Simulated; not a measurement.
# LiSi2H4F: results and run times by method

LiSi2H4F (SMILES [Li][SiH2][SiH2]F) has 8 atoms, and is taken here as neutral and with spin multiplicity 1. A run at the CCSD(T)/def2-TZVP level (143 basis functions) needed 46 s, on 1 thread of an Intel Xeon at 2.5 GHz (Skylake/Cascade Lake).

Neighbour distances: Si–Si 2.33 Å, Si–F 1.64 Å, Li–Si 2.47 Å, Si–H 1.50 to 1.51 Å. Single points, run with an electronic-structure code. Each run used 1 thread of an Intel Xeon at 2.5 GHz (Skylake/Cascade Lake).

| Method | Basis | Energy (hartree) | Correlation energy (hartree) | HOMO–LUMO gap (eV) | Dipole (D) | Wall time | Notes |
| --- | --- | --- | --- | --- | --- | --- | --- |
| PBE0 | def2-TZVPD (179 functions) | −688.50342 | – | 4.26 | 9.12 | 17 s | also forces |
| CCSD(T) | def2-TZVP (143 functions) | −687.78716 | −0.59236 | – | – | 46 s | 11 frozen orbitals |

No cost ratio is given, since the runs differ in settings.

Another geometry was used too. Neighbour distances: Si–Si 2.30 Å, Si–F 1.62 Å, Li–Si 2.47 Å, Si–H 1.46 to 1.49 Å. Single point, run with an electronic-structure code. Settings: def2-SVP (79 functions); no search from other starts. r²SCAN-D4 took 4.2 s on 1 thread of an Intel Xeon at 2.5 GHz (Skylake/Cascade Lake). Result: energy −688.41927 hartree.

The CCSD(T)/def2-TZVP run was launched with `dft run input.yaml --threads 1 --pin off --max-ram 2610MiB --events-out events.jsonl --progress --plain --runs-dir runs`.

Each time is the wall time of a single run on a host shared with other jobs, which makes it rough. The program was a development build of December 2026, and later builds may differ in speed. Unless noted, its times include a search for a lower state from other starts. The results hold for the settings shown, and need not be converged.
